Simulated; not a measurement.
What r²SCAN and CCSD(T) cost for CuAlNHS

CuAlNHS has 5 atoms, and is taken here as neutral and with spin multiplicity 1. A run at the CCSD(T)/def2-TZVP level (156 basis functions) needed 84 s, on 2 threads of an Intel Xeon at 2.5 GHz (Skylake/Cascade Lake). Every run below took under five minutes.

Neighbour distances include: Cu–Al 2.81 Å, Cu–N 1.80 Å, Al–S 2.02 Å, Al–N 1.76 Å. Single points, computed with an electronic-structure code. Hardware for each run: 2 threads of an Intel Xeon at 2.5 GHz (Skylake/Cascade Lake).

Method   Basis                       Energy (hartree)  Correlation energy (hartree)  HOMO–LUMO gap (eV)  Dipole (D)  Wall time  Notes
PBE0     def2-TZVPD (183 functions)  −2336.02931       –                             3.14                7.71        12 s       also forces
CCSD(T)  def2-TZVP (156 functions)   −2334.58350       −1.08813                      –                   –           84 s       16 frozen orbitals

No ratio is drawn from the two times, since the runs differ in settings.

Another geometry was used too. Neighbour distances include: Cu–Al 3.06 Å, Cu–N 1.81 Å, Al–S 2.07 Å, Al–N 1.75 Å. Single point, run with an electronic-structure code. Settings: def2-SVP (86 functions); no search from other starts. r²SCAN-D4 took 3.3 s on 2 threads of an Intel Xeon at 2.5 GHz (Skylake/Cascade Lake). Result: energy −2335.96202 hartree, HOMO–LUMO gap 1.57 eV.

The CCSD(T)/def2-TZVP run was launched with:
    dft run input.yaml --threads 2 --pin off --max-ram 4350MiB --events-out events.jsonl --progress --plain --runs-dir runs

Times are wall-clock times, each measured once on a shared host, where other jobs can slow it. The program was a development build of December 2026, and later builds may differ in speed. Unless noted, its times include a search for a lower state from other starts. The results hold for the settings shown, and need not be converged.
